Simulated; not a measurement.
# GaSiNH6O at 2 levels of theory: results, times and hardware

GaSiNH6O (SMILES [NH2][GaH][O][SiH3]) has 10 atoms, and is taken here as neutral and with spin multiplicity 3, which need not be its ground state. A run at the PBE-QIDH/6-31G* level (90 basis functions) finished in 12 s, on 4 threads of an Arm Neoverse V2. Every run below took under a minute.

Neighbour distances include: Ga–O 1.88 Å, Ga–N 1.89 Å, Si–O 1.71 Å, Ga–H 1.63 Å. The geometry need not be a minimum. Single point with forces, run with an electronic-structure code. Settings: 6-31G* (90 functions); unrestricted. PBE-QIDH (16 frozen orbitals) took 12 s on 4 threads of an Arm Neoverse V2. Result: energy −2346.48170 hartree.

Another geometry was used too. Neighbour distances include: Ga–O 1.71 Å, Ga–N 1.73 Å, Si–O 1.56 Å, Ga–H 1.49 Å. The geometry need not be a minimum. Single point, computed with an electronic-structure code. Settings: def2-SVP (108 functions); unrestricted. B97M-V took 20 s on 4 threads of an Arm Neoverse V2. Result: energy −2346.84522 hartree.

The PBE-QIDH/6-31G* run was launched with `dft run in.yaml --threads 4 --pin off --events-out ev --progress --plain --max-ram 10444MiB`.

Each time is the wall time of a single run on a shared host, where other jobs can slow it. The times of the program are those of a development build of December 2026. Unless noted, its times include a search for a lower state from other starts. Results belong to these settings; their convergence is not shown here.
